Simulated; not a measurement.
# RuO2: results and run times by method

The system is a crystal of composition RuO2. A run at the HSE06 level (6 atoms, 8×8×12 k mesh) needed 6.7 min, on 4 threads of an Intel Xeon Platinum 8488C (Sapphire Rapids). Every run below took under ten minutes.

Starting cell: 6 atoms, space group P4_2/mnm, edges of 4.492, 4.492 and 3.107 Å, angles of 90°, 10.45 Å³ per atom. Relaxations of cell and atoms, computed with an electronic-structure code. Settings: an 8×8×12 k mesh; no spin polarisation.

| Method | Basis | Relaxed volume (Å³/atom) | Gap (eV) | Wall time | Hardware | Notes |
| --- | --- | --- | --- | --- | --- | --- |
| PBE | PAW, 420 eV | 10.64 | none | 77 s | 1 thread, Arm Neoverse V1 | also fields on a grid |
| PBEsol | PAW, 420 eV | 10.28 | none | 83 s | 1 thread, Arm Neoverse V1 | also fields on a grid |
| r²SCAN | PAW, 500 eV | 10.39 | none | 68 s | 2 threads, Arm Neoverse V1 |  |

No ratio to PBE is drawn for r²SCAN, since the runs differ in hardware and settings.

Another cell: 6 atoms, space group P4_2/mnm, edges of 4.467, 4.467 and 3.091 Å, angles of 90°, 10.28 Å³ per atom. Single points with forces and stress, computed with an electronic-structure code. Settings: no spin polarisation.

| Method | Basis | k mesh | Gap (eV) | Pressure (GPa) | Largest force (eV/Å) | Wall time | Hardware | Notes |
| --- | --- | --- | --- | --- | --- | --- | --- | --- |
| PBEsol | PAW with unfrozen cores, 500 eV | 8×8×11 | none | 0.0 | 0.007 | 87 s | 2 threads, Intel Xeon at 2.5 GHz (Skylake/Cascade Lake) |  |
| HSE06 | PAW, 420 eV | 8×8×12 | none | −1.9 | 0.397 | 6.7 min | 4 threads, Intel Xeon Platinum 8488C (Sapphire Rapids) | also bands on a path and fields on a grid |

No cost ratio is given, since the runs differ in hardware and settings.

The HSE06 run was launched with `dft run input.yaml --threads 4 --pin off --max-ram 10240MiB --backend cpu --events-out ev --progress --plain --runs-dir out`.

Each time is the wall time of a single run on a shared host, where other jobs can slow it. The times of the program are those of a development build of December 2026. Results belong to these settings; their convergence is not shown here.
